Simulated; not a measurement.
# Timings for C5H11B: HF and r²SCAN

C5H11B (SMILES BC(C)(C)C=C) has 17 atoms, and is taken here as neutral and with spin multiplicity 1. A run at the r²SCAN-D4/def2-SVP level (139 basis functions) finished in 3.9 s, on 2 threads of an Intel Xeon Platinum 8259CL (Cascade Lake). Every run below took under ten seconds.

Neighbour distances: C–C 1.33 to 1.53 Å, B–C 1.58 Å, C–H 1.08 to 1.09 Å, B–H 1.17 Å. Single points, run with an electronic-structure code. Each run used 2 threads of an Intel Xeon Platinum 8259CL (Cascade Lake).
- r²SCAN-D4 (def2-SVP, 139 functions; no search from other starts): 3.9 s; energy −221.64523 hartree, HOMO–LUMO gap 4.66 eV
- HF (STO-3G, 41 functions): 0.61 s; energy −217.74945 hartree

No ratio is drawn from the two times, since the runs differ in settings.

The r²SCAN-D4/def2-SVP run was launched with `dft run input.yaml --threads 2 --pin off --max-ram 5220MiB --events-out events.jsonl --progress --plain --runs-dir runs`.

Times are wall-clock times, each measured once on a host shared with other jobs, which makes it rough. The program was a development build of December 2026, and later builds may differ in speed. Unless noted, its times include a search for a lower state from other starts. The results hold for the settings shown, and need not be converged.
